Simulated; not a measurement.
# C2H4ClFOSi: results and run times by method

C2H4ClFOSi (SMILES FC(Cl)[SiH]1CO1) has 10 atoms, and is taken here as neutral and with spin multiplicity 1. A run at the CCSD(T)/def2-TZVPP level (264 basis functions) finished in 2.7 min, on 4 threads of an Intel Xeon Platinum 8259CL (Cascade Lake). Every run below took under five minutes.

Neighbour distances include: C–Cl 1.77 Å, Si–O 1.65 Å, Si–C 1.80 to 1.90 Å, C–F 1.37 Å. Single points, computed with an electronic-structure code. Hardware for each run: 4 threads of an Intel Xeon Platinum 8259CL (Cascade Lake).

| Method | Basis | Energy (hartree) | Correlation energy (hartree) | HOMO–LUMO gap (eV) | Dipole (D) | Wall time | Notes |
| --- | --- | --- | --- | --- | --- | --- | --- |
| LDA | def2-TZVPP (264 functions) | −998.95097 | – | 4.94 | – | 1.7 s |  |
| revPBE-D4 | def2-TZVPP (264 functions) | −1003.28329 | – | 5.05 | – | 3.3 s |  |
| B97M-V | def2-TZVPP (264 functions) | −1003.22960 | – | 5.51 | – | 8.5 s |  |
| r²SCAN-D4 | def2-TZVPP (264 functions) | −1003.30466 | – | 5.51 | 2.83 | 6.0 s | also forces |
| CAM-B3LYP-D4 | def2-TZVPP (264 functions) | −1003.41824 | – | 9.58 | – | 5.5 s |  |
| HSE06-D4 | def2-TZVPP (264 functions) | −1002.92037 | – | 6.40 | – | 4.9 s |  |
| PBE0-D4 | def2-TZVPP (264 functions) | −1002.94660 | – | 7.18 | – | 5.0 s |  |
| PBE-QIDH | def2-TZVPP (264 functions) | −1002.73348 | – | – | – | 7.5 s | 14 frozen orbitals |
| MP2 | def2-QZVPP (488 functions) | −1002.13616 | −1.21433 | – | – | 26 s | 14 frozen orbitals |
| RPA@PBE | def2-TZVPP (264 functions) | −1002.59648 | −1.78713 | – | – | 8.0 s | 14 frozen orbitals |
| CCSD(T) | def2-TZVPP (264 functions) | −1002.09630 | −1.20792 | – | – | 2.7 min | 14 frozen orbitals |

At the same numerical settings on the same kind of machine, PBE-QIDH/def2-TZVPP took about 4.4 times as long as LDA/def2-TZVPP, RPA@PBE/def2-TZVPP about 4.7 times and CCSD(T)/def2-TZVPP about 96 times. No ratio to LDA/def2-TZVPP is drawn for r²SCAN-D4/def2-TZVPP or MP2/def2-QZVPP, since the runs differ in settings.

The CCSD(T)/def2-TZVPP run was launched with `dft run in.yaml --threads 4 --pin off --events-out ev --progress --plain --max-ram 10444MiB`.

Times are wall-clock times, each measured once on a shared host, where other jobs can slow it. The program was a development build of December 2026, and later builds may differ in speed. Unless noted, its times include a search for a lower state from other starts. Results belong to these settings; their convergence is not shown here.
